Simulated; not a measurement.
# How long does r²SCAN take for GaPNH?

GaPNH (SMILES N=[P][Ga]) has 4 atoms, and is taken here as neutral and with spin multiplicity 1. A run at the r²SCAN-D4/def2-SVP level (69 basis functions) took 1.3 s, on 1 thread of an Arm Neoverse V2. Every run below took under ten seconds.

Neighbour distances: Ga–P 2.53 Å, P–N 1.58 Å, N–H 1.06 Å. Single points, computed with an electronic-structure code. Hardware for each run: 1 thread of an Arm Neoverse V2.
- r²SCAN-D4 (def2-SVP, 69 functions; no search from other starts): 1.3 s; energy −2321.04968 hartree
- HF (STO-3G, 33 functions): 0.92 s; energy −2291.96018 hartree

No ratio is drawn from the two times, since the runs differ in settings.

The r²SCAN-D4/def2-SVP run was launched with `dft run input.yaml --threads 1 --pin off --max-ram 2610MiB --events-out events.jsonl --progress --plain --runs-dir runs`.

Times are wall-clock times, each measured once on a host shared with other jobs, which makes it rough. The times of the program are those of a development build of December 2026. Unless noted, its times include a search for a lower state from other starts. Results belong to these settings; their convergence is not shown here.
